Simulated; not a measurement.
# Ge19H28: results and run times by method

Ge19H28 has 47 atoms, and is taken here with a charge of +1 and with spin multiplicity 2. A run at the PBE0-D4/def2-TZVP level (1080 basis functions) needed 60 s, on one NVIDIA H100 GPU and 11 threads of an AMD EPYC 7R13 (Zen 3). Every run below took under five minutes.

Neighbour distances: Ge–Ge 2.45 Å, Ge–H 1.55 to 1.56 Å. Single points, run with an electronic-structure code. Settings: def2-TZVP (1080 functions); unrestricted; no search from other starts; density fitting. Hardware for each run: one NVIDIA H100 GPU and 11 threads of an AMD EPYC 7R13 (Zen 3).
- PBE-D4 (started from an earlier run): 22 s; energy −39474.12728 hartree
- HF (started from an earlier run): 43 s; energy −39448.32194 hartree
- PBE0-D4: 60 s; energy −39475.16921 hartree

No ratio to PBE-D4 is drawn for PBE0-D4, since the runs differ in settings.

The PBE0-D4 run was launched with `dft run in.yaml --threads 11 --pin off --events-out ev --progress --plain --max-ram 110592MiB --backend cuda --devices 0, --max-vram 75GiB`.

Times are wall-clock times, each measured once on a host shared with other jobs, which makes it rough. The times of the program are those of a development build of December 2026. The results hold for the settings shown, and need not be converged.
